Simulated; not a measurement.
# How long does MP2 take for As4S?

As4S has 5 atoms, and is taken here as neutral and with spin multiplicity 5, which need not be its ground state. A run at the MP2/def2-TZVP level (229 basis functions) finished in 48 s, on 4 threads of an Arm Neoverse V2, building on an earlier run. Every run below took under a minute.

Neighbour distances: As–As 2.45 to 2.86 Å, As–S 2.26 Å. Single points, run with an electronic-structure code. Settings: def2-TZVP (229 functions); unrestricted; no search from other starts; started from an earlier run. Each one ran with 4 threads of an Arm Neoverse V2.
- LDA: 4.1 s; energy −9327.22082 hartree
- PBE-D4: 9.0 s; energy −9340.22360 hartree
- r²SCAN-D4: 48 s; energy −9341.64742 hartree
- PBE0-D4: 27 s; energy −9340.49090 hartree
- PBE-QIDH (41 frozen orbitals): 37 s; energy −9339.08431 hartree
- MP2 (41 frozen orbitals): 48 s; energy −9335.47676 hartree, correlation energy −1.12490 hartree

No ratio to PBE-D4 is drawn for the higher levels, because of a start from an earlier run. ⟨S²⟩ of the unrestricted determinant reaches 6.17, against 6.00 for a pure spin state.

The MP2 run was launched with `dft run in.yaml --threads 4 --pin off --events-out ev --progress --plain --max-ram 4787MiB`.

Each time is the wall time of a single run on a host shared with other jobs, which makes it rough. The program was a development build of December 2026, and later builds may differ in speed. The results hold for the settings shown, and need not be converged.
